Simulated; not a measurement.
# How long does r²SCAN take for Ta2B2C3?

The system is a crystal of composition Ta2B2C3. A run at the r²SCAN level (7 atoms, 12×12×4 k mesh) needed 23 s, on 1 thread of an Arm Neoverse V1.

Cell: 7 atoms, space group P-3m1, edges of 2.878, 2.878 and 10.837 Å, angles of 90°, 90° and 120°, 11.10 Å³ per atom. Single points with forces and stress, computed with an electronic-structure code. Settings: no spin polarisation. Each one ran with 1 thread of an Arm Neoverse V1.
- PBE (plane waves to 420 eV with PAW; 12×12×2 mesh): 9.6 s; no gap, pressure 0.0 GPa, largest force 0.012 eV/Å
- r²SCAN (plane waves to 500 eV with PAW; 12×12×4 mesh): 23 s; no gap, pressure −2.7 GPa, largest force 0.152 eV/Å

No ratio is drawn from the two times, since the runs differ in settings.

The r²SCAN run was launched with `dft run input.yaml --threads 1 --pin off --max-ram 2560MiB --backend cpu --events-out ev --progress --plain --runs-dir out`.

Times are wall-clock times, each measured once on a shared host, where other jobs can slow it. The times of the program are those of a development build of December 2026. The results hold for the settings shown, and need not be converged.
